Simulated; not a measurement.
# The cost of calculations on C6H10O2

C6H10O2 (SMILES COC1CCC1C=O) has 18 atoms, and is taken here as neutral and with spin multiplicity 1. A run at the CCSD(T)/def2-SVP level (162 basis functions) finished in 2.3 min, on 2 threads of an Intel Xeon at 2.7 GHz. Every run below took under five minutes.

Neighbour distances: C–O 1.22 to 1.41 Å, C–C 1.50 to 1.60 Å, C–H 1.11 to 1.13 Å. Single points, run with an electronic-structure code. Each run used 2 threads of an Intel Xeon at 2.7 GHz.
- MP2 (def2-TZVPP, 388 functions; 8 frozen orbitals): 43 s; energy −384.31658 hartree, correlation energy −1.47063 hartree
- CCSD(T) (def2-SVP, 162 functions; 8 frozen orbitals): 2.3 min; energy −383.71222 hartree, correlation energy −1.30200 hartree

No cost ratio is given, since the runs differ in settings.

Another geometry was used too. Neighbour distances: C–O 1.20 to 1.41 Å, C–C 1.50 to 1.55 Å, C–H 1.09 to 1.10 Å. Single point, run with an electronic-structure code. Settings: def2-SVP (162 functions); no search from other starts. r²SCAN-D4 took 6.9 s on 2 threads of an Intel Xeon at 2.7 GHz. Result: energy −384.54680 hartree, HOMO–LUMO gap 4.54 eV.

The CCSD(T)/def2-SVP run was launched with `dft run input.yaml --threads 2 --pin off --max-ram 5220MiB --events-out events.jsonl --progress --plain --runs-dir runs`.

Each time is the wall time of a single run on a host shared with other jobs, which makes it rough. The program was a development build of December 2026, and later builds may differ in speed. Unless noted, its times include a search for a lower state from other starts. Results belong to these settings; their convergence is not shown here.
